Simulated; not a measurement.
How long does CCSD(T) take for CH3ClGe?

CH3ClGe has 6 atoms, and is taken here as neutral and with spin multiplicity 1. A run at the CCSD(T)/def2-TZVPP level (163 basis functions) needed 18 s, on 4 threads of an Arm Neoverse V1.

Neighbour distances: Ge–Cl 2.20 Å, Ge–C 1.98 Å, C–H 1.09 Å. The geometry need not be a minimum. Single points, computed with an electronic-structure code. Each run used 4 threads of an Arm Neoverse V1.

Method     Basis                       Energy (hartree)  Correlation energy (hartree)  HOMO–LUMO gap (eV)  Wall time  Notes
LDA        def2-TZVPP (163 functions)  −2572.14368       –                             –                   0.65 s
PBE-D4     def2-TZVPP (163 functions)  −2576.61994       –                             –                   0.90 s
B97M-V     def2-TZVPP (163 functions)  −2576.66459       –                             –                   4.2 s
r²SCAN-D4  def2-TZVPP (163 functions)  −2577.10731       –                             –                   2.1 s
B3LYP-D4   def2-TZVPP (163 functions)  −2577.24860       –                             –                   1.4 s
PBE0-D4    def2-TZVPP (163 functions)  −2576.71356       –                             4.21                1.4 s
ωB97M-V    def2-TZVPP (163 functions)  −2577.01253       –                             –                   4.2 s
B2PLYP     def2-TZVPP (163 functions)  −2576.63732       –                             –                   2.2 s      15 frozen orbitals
MP2        def2-QZVPP (306 functions)  −2575.48965       −0.89207                      –                   7.5 s      15 frozen orbitals
RPA@PBE    def2-TZVPP (163 functions)  −2575.46475       −0.97154                      –                   1.9 s      15 frozen orbitals
CCSD(T)    def2-TZVPP (163 functions)  −2575.19446       −0.65355                      –                   18 s       15 frozen orbitals

At the same numerical settings on the same kind of machine, B2PLYP/def2-TZVPP took about 0.53 times as long as B97M-V/def2-TZVPP, RPA@PBE/def2-TZVPP about 0.46 times and CCSD(T)/def2-TZVPP about 4.3 times. A ratio under one can come from fewer iterations or a quieter host. No ratio to B97M-V/def2-TZVPP is drawn for MP2/def2-QZVPP, since the runs differ in settings.

The CCSD(T)/def2-TZVPP run was launched with:
    dft run in.yaml --threads 4 --pin off --events-out ev --progress --plain --max-ram 9574MiB

Times are wall-clock times, each measured once on a host shared with other jobs, which makes it rough. The times of the program are those of a development build of December 2026. Unless noted, its times include a search for a lower state from other starts. The results hold for the settings shown, and need not be converged.
